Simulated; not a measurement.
# GaH4O2: results and run times by method

GaH4O2 has 7 atoms, and is taken here with a charge of +1 and with spin multiplicity 1. A run at the CCSD(T)/def2-TZVPP level (166 basis functions) took 31 s, on 2 threads of an AMD EPYC 7R43 (Zen 3). Every run below took under a minute.

Neighbour distances: Ga–O 1.68 Å, Ga–H 1.51 Å, O–H 0.96 to 1.02 Å. No bond of normal length joins GaH2O and H2O, which come within 1.51 Å. Single points, run with an electronic-structure code. Settings: def2-TZVPP (166 functions). Each run used 2 threads of an AMD EPYC 7R43 (Zen 3).
- PBE-D4: 1.3 s; energy −2077.07803 hartree
- r²SCAN-D4: 2.2 s; energy −2077.43972 hartree
- B3LYP-D4: 1.8 s; energy −2077.58511 hartree
- PBE0-D4: 1.8 s; energy −2077.11209 hartree, HOMO–LUMO gap 7.44 eV
- ωB97M-V: 4.9 s; energy −2077.36792 hartree
- CCSD(T) (11 frozen orbitals): 31 s; energy −2075.88549 hartree, correlation energy −0.74595 hartree

On like hardware and at like settings, r²SCAN-D4 took about 1.7 times as long as PBE-D4, ωB97M-V about 3.8 times and CCSD(T) about 23 times.

The CCSD(T) run was launched with `dft run in.yaml --threads 2 --pin off --events-out ev --progress --plain --max-ram 4352MiB`.

Times are wall-clock times, each measured once on a host shared with other jobs, which makes it rough. The program was a development build of December 2026, and later builds may differ in speed. Unless noted, its times include a search for a lower state from other starts. Results belong to these settings; their convergence is not shown here.
